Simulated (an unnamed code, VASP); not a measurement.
# The cost of calculations on Si23NO48

The system is a supercell of composition Si23NO48 with a charge of +1 per cell. A run at the HSE06 level (72 atoms, 1×1×1 k mesh) finished in 33 s in the unnamed code, on 8 threads of an Intel Xeon Platinum 8488C (Sapphire Rapids), building on an earlier run.

Cell: 72 atoms, edges of 10.042, 10.042 and 11.019 Å, angles of 90°, 90° and 120°, 13.36 Å³ per atom. Single points with forces, run with the unnamed code. Settings: no spin polarisation. Hardware for each run: 8 threads of an Intel Xeon Platinum 8488C (Sapphire Rapids).
- PBE (plane waves to 420 eV with PAW (an earlier set); 2×2×2 shifted mesh; started from an earlier run; also populations and analysis of states): 20 s; gap 4.78 eV, largest force 0.040 eV/Å
- r²SCAN (plane waves to 500 eV with PAW (an earlier set); 1×1×1 mesh): 6.0 s; gap 5.24 eV, largest force 0.355 eV/Å
- HSE06 (plane waves to 420 eV with PAW (an earlier set); 1×1×1 mesh; started from an earlier run; also populations and analysis of states): 33 s; gap 6.76 eV, largest force 0.900 eV/Å

No ratio to PBE is drawn for r²SCAN or HSE06, since the runs differ in settings.

The cell is the same as above. Single point with forces, stress and fields on a grid, computed with VASP 6.6.1. Settings: plane waves to 520 eV with PAW (N, O, Si); a 1×1×1 k mesh; no spin polarisation; HSE06 (PRECFOCK = Fast). Result: largest force 0.680 eV/Å.

The forces show that the atoms are well away from equilibrium.

The HSE06 (unnamed code) run was launched with `dft run input.yaml --threads 8 --pin off --max-ram 19783MiB --backend cpu --events-out ev --progress --plain --runs-dir out`.

Each time is the wall time of a single run on a shared host, where other jobs can slow it. The unnamed code was a development build of December 2026, and later builds may differ in speed. Gaps lie between the cell's highest filled and lowest empty level on the k mesh. The 1×1×1 mesh is coarse, and a denser one would cost more. The results hold for the settings shown, and need not be converged.
